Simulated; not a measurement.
# How long does CCSD(T) take for C6H5NS?

C6H5NS (SMILES C#CC#CCC(=N)S) has 13 atoms, and is taken here as neutral and with spin multiplicity 1. A run at the CCSD(T)/def2-SVP level (141 basis functions) needed 59 s, on 2 threads of an Intel Xeon at 2.7 GHz.

Neighbour distances include: C–S 1.79 Å, C–N 1.27 Å, C–C 1.22 to 1.53 Å, S–H 1.35 Å. Single points, computed with an electronic-structure code. Hardware for each run: 2 threads of an Intel Xeon at 2.7 GHz.
- MP2 (def2-TZVPP, 329 functions; 12 frozen orbitals): 25 s; energy −683.37088 hartree, correlation energy −1.30316 hartree
- CCSD(T) (def2-SVP, 141 functions; 12 frozen orbitals): 59 s; energy −682.76941 hartree, correlation energy −1.16067 hartree

No cost ratio is given, since the runs differ in settings.

Another geometry was used too. Neighbour distances include: C–S 1.79 Å, C–N 1.24 Å, C–C 1.20 to 1.50 Å, S–H 1.33 Å. Single point, run with an electronic-structure code. Settings: def2-SVP (141 functions); no search from other starts. r²SCAN-D4 took 3.6 s on 2 threads of an Intel Xeon at 2.7 GHz. Result: energy −683.90924 hartree, HOMO–LUMO gap 4.68 eV.

The CCSD(T)/def2-SVP run was launched with `dft run input.yaml --threads 2 --pin off --max-ram 5220MiB --events-out events.jsonl --progress --plain --runs-dir runs`.

Times are wall-clock times, each measured once on a host shared with other jobs, which makes it rough. The program was a development build of December 2026, and later builds may differ in speed. Unless noted, its times include a search for a lower state from other starts. Results belong to these settings; their convergence is not shown here.
